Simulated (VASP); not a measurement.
What r²SCAN and HSE06 cost for CrAl3O

The system is a crystal of composition CrAl3O. A run at the HSE06 level (5 atoms, 5×5×5 k mesh) needed 27 min in VASP, with 4 MPI ranks on an Intel Xeon Platinum 8375C (Ice Lake).

Cell: 5 atoms, space group Pm-3m, edges of 4.010 Å, angles of 90°, 12.90 Å³ per atom. Single point with populations, run with VASP 6.6.1. Settings: plane waves to 520 eV with PAW (Al, Cr_pv, O); a 5×5×5 k mesh; spin-polarised. HSE06 took 27 min with 4 MPI ranks on an Intel Xeon Platinum 8375C (Ice Lake). Result: no gap, pressure 4.8 GPa, net moment 3.02 μB.

The time of HSE06 includes a first step with PBE, which took 13 s.

Another cell: 10 atoms, space group Pm-3m, edges of 3.938, 3.938 and 7.877 Å, angles of 90°, 12.22 Å³ per atom. Single point with populations, computed with VASP 6.6.1. Settings: plane waves to 660 eV with PAW (Al, Cr_pv, O); a 6×6×3 k mesh; spin-polarised. r²SCAN took 21 min with 1 MPI rank on an AMD EPYC (Zen 5). Result: no gap, pressure 7.0 GPa, net moment 4.42 μB.

The time of r²SCAN includes a first step with PBE, which took 5.0 min.

Each step of the HSE06 run was launched with:
    mpirun -np 4 vasp_std > vasp.out

Times are wall-clock times, each measured once on a shared host, where other jobs can slow it. Results belong to these settings; their convergence is not shown here.
